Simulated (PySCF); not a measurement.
The cost of calculations on DyB3H12

DyB3H12 has 16 atoms, and is taken here with a charge of +1 and with spin multiplicity 1. A run at the TPSSh level (132 basis functions) finished in 63 s in PySCF, on 4 threads of an Intel Xeon at 2.5 GHz (Skylake/Cascade Lake), building on an earlier run.

Neighbour distances: Dy–B 2.31 Å, Dy–H 2.02 to 2.16 Å, B–H 1.20 to 1.30 Å. Single points with forces, computed with PySCF 2.14.0. Settings: Dy lcecp-2-SVP with ECP54, B def2-SVP, H def2-SVP (132 functions); density fitting; 8 f electrons in the core, outside the multiplicity; started from an earlier run. Hardware for each run: 4 threads of an Intel Xeon at 2.5 GHz (Skylake/Cascade Lake).

Method  Energy (hartree)  HOMO–LUMO gap (eV)  Wall time
BP86    −125.53732        4.38                46 s
TPSSh   −125.52793        5.51                63 s

No cost ratio is given, because of a start from an earlier run.

The TPSSh run was launched with:
    OMP_NUM_THREADS=4 python run.py

Times are wall-clock times, each measured once on a shared host, where other jobs can slow it. The results hold for the settings shown, and need not be converged.
